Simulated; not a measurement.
The cost of calculations on LiGaGe

The system is a crystal of composition LiGaGe. A relaxation of cell and atoms at the r²SCAN level (6 atoms, 5×5×3 k mesh) took 51 s, on 1 thread of an Intel Xeon Platinum 8375C (Ice Lake).

Starting cell: 6 atoms, space group P6_3mc, edges of 4.143, 4.143 and 6.732 Å, angles of 90°, 90° and 120°, 16.68 Å³ per atom. Relaxation of cell and atoms, computed with an electronic-structure code. Settings: plane waves to 500 eV with PAW; a 5×5×3 k mesh; no spin polarisation. r²SCAN took 51 s on 1 thread of an Intel Xeon Platinum 8375C (Ice Lake). Result: relaxed volume 17.04 Å³/atom, gap 0.21 eV.

Starting cell: 6 atoms, space group P6_3mc, edges of 4.169, 4.169 and 6.778 Å, angles of 90°, 90° and 120°, 17.00 Å³ per atom. Relaxation of cell and atoms, computed with an electronic-structure code. Settings: plane waves to 420 eV with PAW; a 12×12×6 k mesh; no spin polarisation. PBE took 2.2 min on 1 thread of an Arm Neoverse V1. Result: relaxed volume 17.71 Å³/atom, no gap.

The r²SCAN run was launched with:
    dft run input.yaml --threads 1 --pin off --max-ram 2560MiB --backend cpu --events-out ev --progress --plain --runs-dir out

Times are wall-clock times, each measured once on a shared host, where other jobs can slow it. The program was a development build of December 2026, and later builds may differ in speed. Gaps are read on the k mesh, which can miss the band edges. The results hold for the settings shown, and need not be converged.
